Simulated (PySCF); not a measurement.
# The cost of calculations on C3H14OSi3

C3H14OSi3 (SMILES CCC[SiH2][SiH2]O[SiH3]) has 21 atoms, and is taken here as neutral and with spin multiplicity 1. An NMR calculation at the PBE0/pcSseg-1 level (210 basis functions) needed 1.7 min in PySCF, on 1 thread of an Intel Xeon at 2.5 GHz. Every run below took under five minutes.

Neighbour distances include: Si–Si 2.35 Å, Si–O 1.66 to 1.67 Å, Si–C 1.89 Å, C–C 1.52 to 1.53 Å. NMR calculations, run with PySCF 2.14.0 (with in-house routines). Settings: pcSseg-1 (210 functions); density fitting. Hardware for each run: 1 thread of an Intel Xeon at 2.5 GHz.

| Method | Mean C shielding (ppm) | Mean H shielding (ppm) | HOMO–LUMO gap (eV) | Wall time | Notes |
| --- | --- | --- | --- | --- | --- |
| KT3 | 161.7 | 28.46 | 5.24 | 2.4 min |  |
| PBE0 | 166.1 | 28.40 | 7.16 | 1.7 min | continuum solvent, cyclohexane |

No ratio is drawn from the two times, since the runs differ in settings.

Each time is the wall time of a single run on a host shared with other jobs, which makes it rough. The results hold for the settings shown, and need not be converged.
